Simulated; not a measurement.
# The cost of calculations on C3H10O2SSi

C3H10O2SSi (SMILES CC[Si](O)(S)OC) has 17 atoms, and is taken here as neutral and with spin multiplicity 1. A run at the CCSD(T)/def2-SVP level (156 basis functions) took 43 s, on 4 threads of an Arm Neoverse V1.

Neighbour distances include: Si–S 2.16 Å, Si–O 1.68 Å, Si–C 1.87 Å, C–O 1.42 Å. Single points, run with an electronic-structure code. Hardware for each run: 4 threads of an Arm Neoverse V1.

| Method | Basis | Energy (hartree) | Correlation energy (hartree) | Wall time | Notes |
| --- | --- | --- | --- | --- | --- |
| MP2 | def2-TZVPP (379 functions) | −957.19412 | −1.30483 | 12 s | 15 frozen orbitals |
| CCSD(T) | def2-SVP (156 functions) | −956.45444 | −1.13377 | 43 s | 15 frozen orbitals |

No cost ratio is given, since the runs differ in settings.

Another geometry was used too. Neighbour distances include: Si–S 2.15 Å, Si–O 1.62 to 1.63 Å, Si–C 1.91 Å, C–O 1.40 Å. Single point, computed with an electronic-structure code. Settings: def2-SVP (156 functions); no search from other starts. r²SCAN-D4 took 2.4 s on 4 threads of an Arm Neoverse V1. Result: energy −957.96758 hartree.

The CCSD(T)/def2-SVP run was launched with `dft run input.yaml --threads 4 --pin off --max-ram 7830MiB --events-out events.jsonl --progress --plain --runs-dir runs`.

Each time is the wall time of a single run on a host shared with other jobs, which makes it rough. The times of the program are those of a development build of December 2026. Unless noted, its times include a search for a lower state from other starts. The results hold for the settings shown, and need not be converged.
